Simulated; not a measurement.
# What CAM-B3LYP and ωB97M-V cost for C3H5OSi

C3H5OSi has 10 atoms, and is taken here with a charge of +1 and with spin multiplicity 1. A run at the ωB97M-V/aug-cc-pVDZ level (164 basis functions) needed 6.0 s, on 4 threads of an Arm Neoverse V2. Every run below took under ten seconds.

Neighbour distances include: Si–O 1.64 Å, Si–C 1.82 Å, C–O 1.41 Å, C–C 1.21 Å. Single points, run with an electronic-structure code. Each run used 4 threads of an Arm Neoverse V2.

| Method | Basis | Energy (hartree) | Wall time | Notes |
| --- | --- | --- | --- | --- |
| CAM-B3LYP-D3(BJ) | cc-pVDZ (99 functions) | −482.21598 | 1.4 s | unrestricted; scalar-relativistic; also forces |
| ωB97M-V | aug-cc-pVDZ (164 functions) | −481.58965 | 6.0 s |  |

No ratio is drawn from the two times, since the runs differ in settings.

The ωB97M-V/aug-cc-pVDZ run was launched with `dft run in.yaml --threads 4 --pin off --events-out ev --progress --plain --max-ram 10444MiB`.

Each time is the wall time of a single run on a shared host, where other jobs can slow it. The program was a development build of December 2026, and later builds may differ in speed. Unless noted, its times include a search for a lower state from other starts. Results belong to these settings; their convergence is not shown here.
